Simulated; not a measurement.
# How long does CCSD(T) take for CH4NaOSi?

CH4NaOSi has 8 atoms, and is taken here with a charge of +1 and with spin multiplicity 1. A run at the CCSD(T)/def2-TZVPP level (192 basis functions) finished in 45 s, on 2 threads of an Intel Xeon Platinum 8488C (Sapphire Rapids). Every run below took under a minute.

Neighbour distances include: Si–O 1.69 Å, Si–C 1.68 Å, Na–O 2.24 Å, Si–H 1.47 Å. Single points, computed with an electronic-structure code. Settings: def2-TZVPP (192 functions). Hardware for each run: 2 threads of an Intel Xeon Platinum 8488C (Sapphire Rapids).
- PBE-D4: 2.4 s; energy −566.99045 hartree
- r²SCAN-D4: 3.7 s; energy −567.27463 hartree
- B3LYP-D4: 2.6 s; energy −567.43477 hartree
- PBE0-D4: 2.9 s; energy −567.03717 hartree, HOMO–LUMO gap 4.27 eV
- ωB97M-V: 7.5 s; energy −567.30877 hartree
- CCSD(T) (8 frozen orbitals): 45 s; energy −566.48044 hartree, correlation energy −0.74386 hartree

At the same numerical settings on the same kind of machine, r²SCAN-D4 took about 1.5 times as long as PBE-D4, ωB97M-V about 3.1 times and CCSD(T) about 18 times.

The CCSD(T) run was launched with `dft run in.yaml --threads 2 --pin off --events-out ev --progress --plain --max-ram 4352MiB`.

Each time is the wall time of a single run on a host shared with other jobs, which makes it rough. The times of the program are those of a development build of December 2026. Unless noted, its times include a search for a lower state from other starts. Results belong to these settings; their convergence is not shown here.
